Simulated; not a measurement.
# The cost of calculations on Ga48N48Cl

The system is a supercell of composition Ga48N48Cl with a charge of −1 per cell. A run at the HSE06 level (97 atoms, 1×1×1 shifted k mesh) needed 76 s, on one NVIDIA H100 GPU and 4 threads of an AMD EPYC 7R13 (Zen 3). Every run below took under five minutes.

Cell: 97 atoms, edges of 9.548, 11.025 and 10.371 Å, angles of 90°, 11.26 Å³ per atom. Single point with forces, populations and analysis of states, run with an electronic-structure code. Settings: plane waves to 420 eV with PAW; a 1×1×1 shifted k mesh; no spin polarisation; symmetry off. HSE06 took 76 s on one NVIDIA H100 GPU and 4 threads of an AMD EPYC 7R13 (Zen 3). Result: gap 3.54 eV, largest force 0.156 eV/Å.

Starting cell: 97 atoms, edges of 9.548, 11.025 and 10.371 Å, angles of 90°, 11.26 Å³ per atom. Its atoms' positions may differ from those above. Relaxation of the atoms, computed with an electronic-structure code. Further output: populations. Settings: plane waves to 420 eV with PAW; a 1×1×1 shifted k mesh; no spin polarisation; symmetry off. PBEsol took 20 s on one NVIDIA H100 GPU and 4 threads of an AMD EPYC 7R13 (Zen 3). Result: gap 2.25 eV.

The HSE06 run was launched with `dft run in.yaml --threads 4 --pin off --max-ram 42750MiB --runs-dir r --events-out ev --progress --plain --backend cuda --devices 0, --max-vram 37GiB`.

Each time is the wall time of a single run on a host shared with other jobs, which makes it rough. Other jobs may have used the GPU too. The program was a development build of December 2026, and later builds may differ in speed. Gaps lie between the cell's highest filled and lowest empty level on the k mesh. The results hold for the settings shown, and need not be converged.
